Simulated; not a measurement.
# C3H4O2 at 2 levels of theory: results, times and hardware

C3H4O2 has 9 atoms, and is taken here with a charge of +1 and with spin multiplicity 2. A run at the PBE0-DH/def2-TZVPP level (211 basis functions) needed 6.5 s, on 2 threads of an Arm Neoverse V1. Every run below took under ten seconds.

Neighbour distances: C–O 1.19 to 1.38 Å, C–C 1.32 Å, C–H 1.08 to 1.10 Å. Single points, computed with an electronic-structure code. Settings: unrestricted; density fitting. Each one ran with 2 threads of an Arm Neoverse V1.
- CAM-B3LYP-D3(BJ) (def2-mTZVPP, 125 functions; also forces): 9.0 s; energy −266.76395 hartree
- PBE0-DH (def2-TZVPP, 211 functions; 5 frozen orbitals): 6.5 s; energy −266.57981 hartree

No cost ratio is given, since the runs differ in settings.

The PBE0-DH/def2-TZVPP run was launched with `dft run in.yaml --threads 2 --pin off --events-out ev --progress --plain --max-ram 4352MiB`.

Times are wall-clock times, each measured once on a host shared with other jobs, which makes it rough. The program was a development build of December 2026, and later builds may differ in speed. Unless noted, its times include a search for a lower state from other starts. The results hold for the settings shown, and need not be converged.
